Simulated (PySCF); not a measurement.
# Timings for C7HN2: WP04 and PBE0

C7HN2 (SMILES C#CC#C[C-](C#N)C#N) has 10 atoms, and is taken here with a charge of −1 and with spin multiplicity 1. An NMR calculation at the PBE0/pcSseg-1 level (158 basis functions) took 18 s in PySCF, on 1 thread of an Arm Neoverse V1. Every run below took under a minute.

Neighbour distances: C–N 1.16 Å, C–C 1.21 to 1.39 Å, C–H 1.05 Å. NMR calculations with field gradients and a triplet excitation, computed with PySCF 2.14.0 (with in-house routines). Settings: density fitting. Hardware for each run: 1 thread of an Arm Neoverse V1.
- PBE0 (pcSseg-1, 158 functions): 18 s; mean C shielding 99.5 ppm, mean H shielding 29.15 ppm, HOMO–LUMO gap 4.47 eV
- WP04 (pcSseg-0, 83 functions; continuum solvent, benzene): 8.1 s; mean C shielding 95.4 ppm, mean H shielding 30.71 ppm, HOMO–LUMO gap 3.83 eV

No cost ratio is given, since the runs differ in settings.

Each time is the wall time of a single run on a shared host, where other jobs can slow it. The results hold for the settings shown, and need not be converged.
